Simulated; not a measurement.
C7H20BN: results and run times by method

C7H20BN has 29 atoms, and is taken here as neutral and with spin multiplicity 3, which need not be its ground state. A run at the PBE0-D4/def2-TZVP level (399 basis functions) finished in 4.6 min, on 4 threads of an Arm Neoverse N1. Every run below took under five minutes.

Neighbour distances include: C–N 1.51 Å, B–N 1.72 Å, C–C 1.53 Å, B–C 1.62 to 1.63 Å. Single points, run with an electronic-structure code. Settings: def2-TZVP (399 functions); unrestricted; no search from other starts. Each run used 4 threads of an Arm Neoverse N1.

Method     Energy (hartree)  Wall time  Notes
PBE-D4     −357.83473        66 s       started from an earlier run
r²SCAN-D4  −358.10155        2.1 min    started from an earlier run
PBE0-D4    −357.88483        4.6 min

No ratio to PBE-D4 is drawn for r²SCAN-D4 or PBE0-D4, because of different settings or a start from an earlier run.

The PBE0-D4 run was launched with:
    dft run in.yaml --threads 4 --pin off --events-out ev --progress --plain --max-ram 6963MiB

Times are wall-clock times, each measured once on a host shared with other jobs, which makes it rough. The program was a development build of December 2026, and later builds may differ in speed. The results hold for the settings shown, and need not be converged.
